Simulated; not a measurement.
# How long does r²SCAN take for C7H9B?

C7H9B (SMILES C=CC1=C(C)C=CB1) has 17 atoms, and is taken here as neutral and with spin multiplicity 1. A run at the r²SCAN-D4/def2-SVP level (157 basis functions) took 14 s, on 2 threads of an AMD EPYC (Zen 3).

Neighbour distances: C–C 1.33 to 1.49 Å, B–C 1.57 to 1.58 Å, C–H 1.08 to 1.09 Å, B–H 1.16 Å. Single points, run with an electronic-structure code. Each one ran with 2 threads of an AMD EPYC (Zen 3).
- r²SCAN-D4 (def2-SVP, 157 functions; no search from other starts): 14 s; energy −296.53204 hartree, HOMO–LUMO gap 1.44 eV
- HF (STO-3G, 49 functions): 2.5 s; energy −291.34628 hartree

No ratio is drawn from the two times, since the runs differ in settings.

The r²SCAN-D4/def2-SVP run was launched with `dft run input.yaml --threads 2 --pin off --max-ram 5220MiB --events-out events.jsonl --progress --plain --runs-dir runs`.

Times are wall-clock times, each measured once on a host shared with other jobs, which makes it rough. The times of the program are those of a development build of December 2026. Unless noted, its times include a search for a lower state from other starts. The results hold for the settings shown, and need not be converged.
